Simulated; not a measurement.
# Timings for CH4GeN: PBE, CCSD(T) and more

CH4GeN has 7 atoms, and is taken here with a charge of +1 and with spin multiplicity 1. A run at the CCSD(T)/def2-TZVPP level (166 basis functions) finished in 32 s, on 2 threads of an Arm Neoverse V2. Every run below took under a minute.

Neighbour distances: Ge–C 1.77 Å, C–N 1.25 Å, Ge–H 1.51 Å, N–H 1.02 Å. Single points, run with an electronic-structure code. Settings: def2-TZVPP (166 functions). Each run used 2 threads of an Arm Neoverse V2.

| Method | Energy (hartree) | Correlation energy (hartree) | HOMO–LUMO gap (eV) | Wall time | Notes |
| --- | --- | --- | --- | --- | --- |
| PBE-D4 | −2171.52275 | – | – | 1.2 s |  |
| r²SCAN-D4 | −2171.88488 | – | – | 2.7 s |  |
| B3LYP-D4 | −2172.00617 | – | – | 1.8 s |  |
| PBE0-D4 | −2171.57663 | – | 4.95 | 1.8 s |  |
| ωB97M-V | −2171.79008 | – | – | 6.0 s |  |
| CCSD(T) | −2170.35904 | −0.64092 | – | 32 s | 11 frozen orbitals |

At the same numerical settings on the same kind of machine, r²SCAN-D4 took about 2.1 times as long as PBE-D4, ωB97M-V about 4.8 times and CCSD(T) about 25 times.

The CCSD(T) run was launched with `dft run in.yaml --threads 2 --pin off --events-out ev --progress --plain --max-ram 4352MiB`.

Times are wall-clock times, each measured once on a shared host, where other jobs can slow it. The times of the program are those of a development build of December 2026. Unless noted, its times include a search for a lower state from other starts. Results belong to these settings; their convergence is not shown here.
